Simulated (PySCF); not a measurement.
# C4H12P2: results and run times by method

C4H12P2 (SMILES CP(C)P(C)C) has 18 atoms, and is taken here as neutral and with spin multiplicity 1. An NMR calculation at the PBE0/pcSseg-1 level (176 basis functions) needed 26 s in PySCF, on 1 thread of an Arm Neoverse V1. Every run below took under a minute.

Neighbour distances: P–P 2.23 Å, C–P 1.86 Å, C–H 1.10 Å. NMR calculations, run with PySCF 2.14.0 (with in-house routines). Settings: pcSseg-1 (176 functions); density fitting. Each run used 1 thread of an Arm Neoverse V1.

| Method | Mean C shielding (ppm) | Mean H shielding (ppm) | HOMO–LUMO gap (eV) | Wall time | Notes |
| --- | --- | --- | --- | --- | --- |
| PBE0 | 171.2 | 30.28 | 6.30 | 26 s | also field gradients |
| ωB97X-D | 171.7 | 30.43 | 9.77 | 31 s |  |

No ratio is drawn from the two times, since the runs differ in settings.

Times are wall-clock times, each measured once on a shared host, where other jobs can slow it. The results hold for the settings shown, and need not be converged.
